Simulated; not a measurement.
# Cd15Se16: results and run times by method

The system is a supercell of composition Cd15Se16 with a charge of −1 per cell. A run at the r²SCAN level (31 atoms, 3×3×2 k mesh) needed 8.4 min, on 4 threads of an Arm Neoverse V1.

Starting cell: 31 atoms, edges of 8.600, 8.600 and 14.040 Å, angles of 90°, 90° and 120°, 29.01 Å³ per atom. Relaxation of the atoms, computed with an electronic-structure code. Further output: populations and field gradients. Settings: plane waves to 420 eV with PAW; a 3×3×2 k mesh; spin-polarised. PBE took 17 min on 4 threads of an Arm Neoverse V1. Result: no gap, net moment 0.39 μB.

Cell: 31 atoms, edges of 8.600, 8.600 and 14.040 Å, angles of 90°, 90° and 120°, 29.01 Å³ per atom. Its atoms' positions may differ from those above. Single point with forces, stress, populations, fields on a grid and field gradients, computed with an electronic-structure code. Settings: plane waves to 500 eV with PAW; a 3×3×2 k mesh; spin-polarised. r²SCAN took 8.4 min on 4 threads of an Arm Neoverse V1. Result: no gap, largest force 0.202 eV/Å, net moment 0.49 μB.

The r²SCAN run was launched with `dft run input.yaml --threads 4 --pin off --max-ram 10240MiB --backend cpu --events-out ev --progress --plain --runs-dir out`.

Each time is the wall time of a single run on a host shared with other jobs, which makes it rough. The program was a development build of December 2026, and later builds may differ in speed. With spin, its times can include a search for a lower state. The results hold for the settings shown, and need not be converged.
